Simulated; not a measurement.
# The cost of calculations on AlSiNH5O

AlSiNH5O has 9 atoms, and is taken here as neutral and with spin multiplicity 2. A run at the B3LYP/def2-SVP level (89 basis functions) finished in 5.4 s, on 1 thread of an Arm Neoverse V1. Every run below took under ten seconds.

Neighbour distances include: Si–O 1.67 Å, Si–N 1.74 Å, Al–N 1.81 Å, Si–H 1.49 to 1.50 Å. Single points, run with an electronic-structure code. Settings: def2-SVP (89 functions); unrestricted. Hardware for each run: 1 thread of an Arm Neoverse V1.
- PBE: 4.2 s; energy −664.23812 hartree
- B3LYP: 5.4 s; energy −664.72495 hartree

No ratio is drawn from the two times, since the runs differ in settings.

The B3LYP run was launched with `dft run molecule.yaml --threads 1 --pin off --max-ram 3480MiB --events-out events.jsonl --progress --plain --runs-dir runs`.

Times are wall-clock times, each measured once on a shared host, where other jobs can slow it. The times of the program are those of a development build of December 2026. Unless noted, its times include a search for a lower state from other starts. The results hold for the settings shown, and need not be converged.
